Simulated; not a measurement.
# C33H24N8 at 2 levels of theory: results, times and hardware

C33H24N8 has 65 atoms, and is taken here with a charge of +1 and with spin multiplicity 2. A run at the PBE0-D4/def2-SVP level (694 basis functions) finished in 13 s, on one NVIDIA H100 GPU and 2 threads of an AMD EPYC 7R13 (Zen 3). Every run below took under a minute.

Neighbour distances: C–N 1.16 to 1.45 Å, C–C 1.39 to 1.48 Å, C–H 1.09 to 1.11 Å. Single points, computed with an electronic-structure code. Settings: def2-SVP (694 functions); unrestricted; no search from other starts; density fitting. Each run used one NVIDIA H100 GPU and 2 threads of an AMD EPYC 7R13 (Zen 3).

| Method | Energy (hartree) | Wall time | Notes |
| --- | --- | --- | --- |
| PBE-D4 | −1706.53087 | 10 s | started from an earlier run |
| PBE0-D4 | −1706.60632 | 13 s |  |

No cost ratio is given, since the runs differ in settings.

The PBE0-D4 run was launched with `dft run in.yaml --threads 2 --pin off --events-out ev --progress --plain --max-ram 32768MiB --backend cuda --devices 0, --max-vram 18GiB`.

Times are wall-clock times, each measured once on a host shared with other jobs, which makes it rough. Other jobs may have used the GPU too. The times of the program are those of a development build of December 2026. The results hold for the settings shown, and need not be converged.
